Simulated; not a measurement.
# What PBE and PBE0 cost for C21H15N3

C21H15N3 has 39 atoms, and is taken here with a charge of −1 and with spin multiplicity 2. A run at the PBE0-D4/def2-TZVP level (834 basis functions) needed 23 s, on one NVIDIA H100 GPU and 2 threads of an AMD EPYC 7R13 (Zen 3).

Neighbour distances: C–N 1.34 Å, C–C 1.39 to 1.48 Å, C–H 1.09 Å. Single points, run with an electronic-structure code. Settings: def2-TZVP (834 functions); unrestricted; no search from other starts; density fitting. Each one ran with one NVIDIA H100 GPU and 2 threads of an AMD EPYC 7R13 (Zen 3).

| Method | Energy (hartree) | Wall time | Notes |
| --- | --- | --- | --- |
| BLYP-D4 | −973.68228 | 19 s | started from an earlier run |
| PBE-D4 | −972.77625 | 21 s | started from an earlier run |
| PBE0-D4 | −972.82965 | 23 s |  |

No ratio to PBE-D4 is drawn for PBE0-D4, since the runs differ in settings. The highest filled level lies above zero in at least one run, where the extra charge is then held only by the finite basis.

The starting geometry is the same as above. Geometry optimisation, run with an electronic-structure code. Settings: def2-SVP (411 functions); unrestricted; no search from other starts; density fitting. r²SCAN-D4 took 57 s on one NVIDIA H100 GPU and 2 threads of an AMD EPYC 7R13 (Zen 3). Result: energy −972.35960 hartree.

The highest filled level lies above zero in at least one run, where the extra charge is then held only by the finite basis.

The PBE0-D4/def2-TZVP run was launched with `dft run in.yaml --threads 2 --pin off --events-out ev --progress --plain --max-ram 32768MiB --backend cuda --devices 0, --max-vram 18GiB`.

Each time is the wall time of a single run on a host shared with other jobs, which makes it rough. Other jobs may have used the GPU too. The program was a development build of December 2026, and later builds may differ in speed. The results hold for the settings shown, and need not be converged.
